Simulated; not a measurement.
# The cost of calculations on Ga5H8

Ga5H8 has 13 atoms, and is taken here with a charge of −1 and with spin multiplicity 1. A run at the RPA@PBE/def2-SVPD level (254 basis functions) took 25 s, on 4 threads of an Arm Neoverse V1, building on an earlier run. Every run below took under a minute.

Neighbour distances: Ga–Ga 2.41 to 2.87 Å, Ga–H 1.57 to 1.89 Å. Single points, computed with an electronic-structure code. Settings: no search from other starts. Each one ran with 4 threads of an Arm Neoverse V1.
- PBE-D4 (def2-TZVPD, 342 functions; started from an earlier run; also forces): 17 s; energy −9627.70865 hartree, HOMO–LUMO gap 2.17 eV
- r²SCAN-D4 (def2-TZVPD, 342 functions; started from an earlier run): 26 s; energy −9629.11746 hartree, HOMO–LUMO gap 2.42 eV
- HF (STO-3G, 98 functions): 1.9 s; energy −9508.99409 hartree, HOMO–LUMO gap 8.69 eV
- PBE0-D4 (def2-TZVPD, 342 functions; started from an earlier run): 35 s; energy −9627.90513 hartree, HOMO–LUMO gap 3.50 eV
- MP2 (def2-SVPD, 254 functions; 45 frozen orbitals; started from an earlier run): 17 s; energy −9620.83000 hartree, correlation energy −1.18021 hartree
- RPA@PBE (def2-SVPD, 254 functions; 45 frozen orbitals; started from an earlier run): 25 s; energy −9621.29148 hartree, correlation energy −1.77243 hartree

No ratio to PBE-D4/def2-TZVPD is drawn for the higher levels, since the runs differ in settings.

The RPA@PBE/def2-SVPD run was launched with `dft run in.yaml --threads 4 --pin off --events-out ev --progress --plain --max-ram 4787MiB`.

Each time is the wall time of a single run on a host shared with other jobs, which makes it rough. The program was a development build of December 2026, and later builds may differ in speed. Results belong to these settings; their convergence is not shown here.
